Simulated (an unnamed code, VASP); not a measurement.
Ta2CN at 5 levels of theory: results, times and hardware

The system is a crystal of composition Ta2CN. A run at the HSE06 level (4 atoms, 6×6×4 k mesh) needed 84 s in the unnamed code, on one NVIDIA H100 GPU and 2 threads of an AMD EPYC 7R13 (Zen 3).

Cell: 4 atoms, space group P4/mmm, edges of 3.147, 3.147 and 4.458 Å, angles of 90°, 11.04 Å³ per atom. Single points with forces and stress, run with the unnamed code. Settings: no spin polarisation.

Method  Basis        k mesh  Gap (eV)  Pressure (GPa)  Wall time  Hardware                                            Notes
PBE     PAW, 420 eV  6×6×4   none      −1.5            1.4 s      1 thread, Arm Neoverse V2
r²SCAN  PAW, 500 eV  5×5×4   none      −5.3            4.6 s      2 threads, AMD EPYC 7R43 (Zen 3)                    also fields on a grid
HSE06   PAW, 420 eV  6×6×4   none      −8.9            84 s       1 × NVIDIA H100 + 2 threads, AMD EPYC 7R13 (Zen 3)  also bands on a path
PBE0    PAW, 420 eV  6×6×4   none      −8.9            29 s       1 × NVIDIA H100 + 2 threads, AMD EPYC 7R13 (Zen 3)

No ratio to PBE is drawn for r²SCAN, HSE06 or PBE0, since the runs differ in hardware and settings.

The cell is the same as above. Single points with forces and stress, run with VASP 6.6.1. Settings: plane waves to 520 eV with PAW (C, N, Ta_pv); no spin polarisation.

Method  k mesh  Gap (eV)  Pressure (GPa)  Hardware                                               Notes
PBEsol  8×8×6   none      −9.4            1 MPI rank, Intel Xeon Platinum 8259CL (Cascade Lake)
r²SCAN  5×5×4   none      −3.8            1 MPI rank, Intel Xeon 6975P-C (Granite Rapids)        also fields on a grid
PBE0    6×6×4   none      −9.4            4 MPI ranks, Intel Xeon Platinum 8375C (Ice Lake)

The starting cell is the same as above. Relaxations of cell and atoms, computed with the unnamed code. Settings: plane waves to 420 eV with PAW; no spin polarisation.

Method  k mesh    Relaxed volume (Å³/atom)  Gap (eV)  Wall time  Hardware
PBE     14×14×10  10.99                     none      37 s       1 thread, Arm Neoverse V2
HSE06   6×6×4     10.75                     none      4.3 min    1 × NVIDIA H100 + 2 threads, AMD EPYC 7R13 (Zen 3)

No ratio is drawn from the two times, since the runs differ in hardware and settings.

Each step of the PBE0 (VASP) run was launched with:
    mpirun -np 4 vasp_std > vasp.out

Times are wall-clock times, each measured once on a host shared with other jobs, which makes it rough. Other jobs may have used the GPU too. The times of the unnamed code are those of a development build of December 2026. Results belong to these settings; their convergence is not shown here.
